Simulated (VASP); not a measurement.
# How long does HSE06 take for Hg2Te2?

The system is an interface cell of composition Hg2Te2. A run at the HSE06 level (4 atoms, 4×4×2 k mesh) finished in 16 min in VASP, with 1 MPI rank on an Intel Xeon.

Cell: 4 atoms, edges of 4.603, 4.603 and 6.510 Å, angles of 90°. Single points with forces and stress, run with VASP 6.6.1. Settings: no spin polarisation.

| Method | Basis | k mesh | Gap (eV) | Wall time | Hardware | Notes |
| --- | --- | --- | --- | --- | --- | --- |
| PBEsol | PAW (Hg, Te), 400 eV | 6×6×4 | none | 61 s | 1 MPI rank, Intel Xeon (Emerald Rapids) | also fields on a grid |
| r²SCAN | PAW (Hg, Te), 440 eV | 4×4×2 | none | 82 s | 1 MPI rank, AMD EPYC (Zen 5) | also fields on a grid |
| HSE06 | PAW (Hg, Te), 400 eV | 4×4×2 | none | 16 min | 1 MPI rank, Intel Xeon |  |

No ratio to PBEsol is drawn for r²SCAN or HSE06, since the runs differ in hardware and settings. The times of r²SCAN and HSE06 include a first step with PBE, which took 19 s and 19 s.

Each step of the HSE06 run was launched with `mpirun -np 1 vasp_std > vasp.out`.

Each time is the wall time of a single run on a host shared with other jobs, which makes it rough. The 4×4×2 mesh is coarse, and a denser one would cost more. Results belong to these settings; their convergence is not shown here.
